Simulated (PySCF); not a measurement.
# What CAM-B3LYP and PBE0 cost for C4H5O3S

C4H5O3S (SMILES O=S(=O)([O-])C=C1CC1) has 13 atoms, and is taken here with a charge of −1 and with spin multiplicity 1. An NMR calculation at the PBE0/pcSseg-1 level (168 basis functions) finished in 31 s in PySCF, on 1 thread of an Intel Xeon at 2.6 GHz.

Neighbour distances: S–O 1.46 Å, C–S 1.83 Å, C–C 1.30 to 1.52 Å, C–H 1.08 Å. NMR calculations with field gradients, computed with PySCF 2.14.0 (with in-house routines). Settings: density fitting. Hardware for each run: 1 thread of an Intel Xeon at 2.6 GHz.

| Method | Basis | Mean C shielding (ppm) | Mean H shielding (ppm) | HOMO–LUMO gap (eV) | Wall time | Notes |
| --- | --- | --- | --- | --- | --- | --- |
| CAM-B3LYP | IGLO-II (219 functions) | 119.1 | 30.21 | 8.19 | 45 s |  |
| PBE0 | pcSseg-1 (168 functions) | 116.9 | 29.27 | 6.98 | 31 s | continuum solvent, acetone |

No ratio is drawn from the two times, since the runs differ in settings.

Each time is the wall time of a single run on a host shared with other jobs, which makes it rough. Results belong to these settings; their convergence is not shown here.
